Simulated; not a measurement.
Si3Te: results and run times by method

Si3Te has 4 atoms, and is taken here with a charge of +1 and with spin multiplicity 2. A run at the CCSD(T)/def2-TZVPP level (176 basis functions) needed 2.3 min, on 4 threads of an Arm Neoverse V1, building on an earlier run.

Neighbour distances: Si–Te 2.54 Å, Si–Si 2.29 to 2.43 Å. Single points, computed with an electronic-structure code. Settings: unrestricted; no search from other starts; core potential. Hardware for each run: 4 threads of an Arm Neoverse V1.

Method     Basis                       Energy (hartree)  Correlation energy (hartree)  Wall time  Notes
PBE-D4     def2-TZVP (161 functions)   −1135.81045       –                             2.7 s      started from an earlier run
r²SCAN-D4  def2-TZVP (161 functions)   −1136.25710       –                             8.0 s      started from an earlier run
PBE0-D4    def2-TZVP (161 functions)   −1135.88555       –                             4.7 s
CCSD(T)    def2-TZVPP (176 functions)  −1134.30104       −0.78718                      2.3 min    19 frozen orbitals; started from an earlier run

No ratio to PBE-D4/def2-TZVP is drawn for r²SCAN-D4/def2-TZVP, PBE0-D4/def2-TZVP or CCSD(T)/def2-TZVPP, because of different settings or a start from an earlier run. ⟨S²⟩ of the unrestricted determinant reaches 1.11, against 0.75 for a pure spin state. The T1 diagnostic reaches 0.046, so coupled cluster is less dependable here than usual.

The CCSD(T)/def2-TZVPP run was launched with:
    dft run in.yaml --threads 4 --pin off --events-out ev --progress --plain --max-ram 4787MiB

Each time is the wall time of a single run on a host shared with other jobs, which makes it rough. The times of the program are those of a development build of December 2026. The results hold for the settings shown, and need not be converged.
